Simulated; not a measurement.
# How long does CCSD(T) take for Si3S6?

Si3S6 has 9 atoms, and is taken here as neutral and with spin multiplicity 1. A run at the CCSD(T)/def2-SVP level (162 basis functions) needed 30 s, on 4 threads of an Arm Neoverse V2, building on an earlier run.

Neighbour distances: S–S 2.25 Å, Si–S 1.96 to 2.50 Å. Single points, computed with an electronic-structure code. Settings: no search from other starts; started from an earlier run. Each one ran with 4 threads of an Arm Neoverse V2.

| Method | Basis | Energy (hartree) | Correlation energy (hartree) | HOMO–LUMO gap (eV) | Dipole (D) | Wall time | Notes |
| --- | --- | --- | --- | --- | --- | --- | --- |
| PBE-D4 | def2-TZVP (333 functions) | −3256.56809 | – | 1.72 | 3.81 | 8.5 s | also forces |
| r²SCAN-D4 | def2-TZVP (333 functions) | −3257.74965 | – | 1.94 | – | 18 s |  |
| B3LYP-D4 | def2-TZVP (333 functions) | −3258.14308 | – | 3.00 | – | 18 s |  |
| PBE0-D4 | def2-TZVP (333 functions) | −3256.80950 | – | 3.39 | – | 23 s |  |
| ωB97X-V | def2-TZVP (333 functions) | −3257.43895 | – | 7.47 | – | 40 s |  |
| CCSD(T) | def2-SVP (162 functions) | −3252.25624 | −1.15217 | – | – | 30 s | 45 frozen orbitals |

No ratio to PBE-D4/def2-TZVP is drawn for the higher levels, since the runs differ in settings.

The CCSD(T)/def2-SVP run was launched with `dft run in.yaml --threads 4 --pin off --events-out ev --progress --plain --max-ram 4787MiB`.

Each time is the wall time of a single run on a host shared with other jobs, which makes it rough. The program was a development build of December 2026, and later builds may differ in speed. The results hold for the settings shown, and need not be converged.
